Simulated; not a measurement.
# Timings for In31SnP32: PBE, HSE06 and more

The system is a supercell of composition In31SnP32 with a charge of +1 per cell. A run at the HSE06 level (64 atoms, 1×1×1 shifted k mesh) finished in 43 s, on one NVIDIA GB300 GPU and 8 threads of an Arm Neoverse V2. Every run below took under five minutes.

Cell: 64 atoms, edges of 11.756 Å, angles of 90°, 25.39 Å³ per atom. Single points with forces, populations and analysis of states, run with an electronic-structure code. Settings: a 1×1×1 shifted k mesh; no spin polarisation; symmetry off.
- LDA (plane waves to 420 eV with PAW): 6.9 s on one NVIDIA H100 GPU and 2 threads of an AMD EPYC 7R13 (Zen 3); gap 1.41 eV, largest force 0.030 eV/Å
- PBE (plane waves to 420 eV with PAW): 6.9 s on one NVIDIA H100 GPU and 2 threads of an AMD EPYC 7R13 (Zen 3); gap 1.58 eV, largest force 0.041 eV/Å
- r²SCAN (plane waves to 500 eV with PAW): 14 s on one NVIDIA H100 GPU and 2 threads of an AMD EPYC 7R13 (Zen 3); gap 1.92 eV, largest force 0.098 eV/Å
- HSE06 (plane waves to 420 eV with PAW): 43 s on one NVIDIA GB300 GPU and 8 threads of an Arm Neoverse V2; gap 2.36 eV, largest force 0.130 eV/Å
- PBE0 (plane waves to 420 eV with PAW): 80 s on one NVIDIA H100 GPU and 2 threads of an AMD EPYC 7R13 (Zen 3); gap 3.04 eV, largest force 0.136 eV/Å

No ratio to PBE is drawn for r²SCAN, HSE06 or PBE0, because of different hardware or settings or a GPU on a shared host. From PBE to HSE06 the gap goes from 1.58 to 2.36 eV.

The HSE06 run was launched with `dft run in.yaml --threads 8 --pin off --max-ram 118750MiB --runs-dir r --events-out ev --progress --plain --backend cuda --devices 0,`.

Each time is the wall time of a single run on a host shared with other jobs, which makes it rough. Other jobs may have used the GPU too. The times of the program are those of a development build of December 2026. Gaps lie between the cell's highest filled and lowest empty level on the k mesh. Results belong to these settings; their convergence is not shown here.
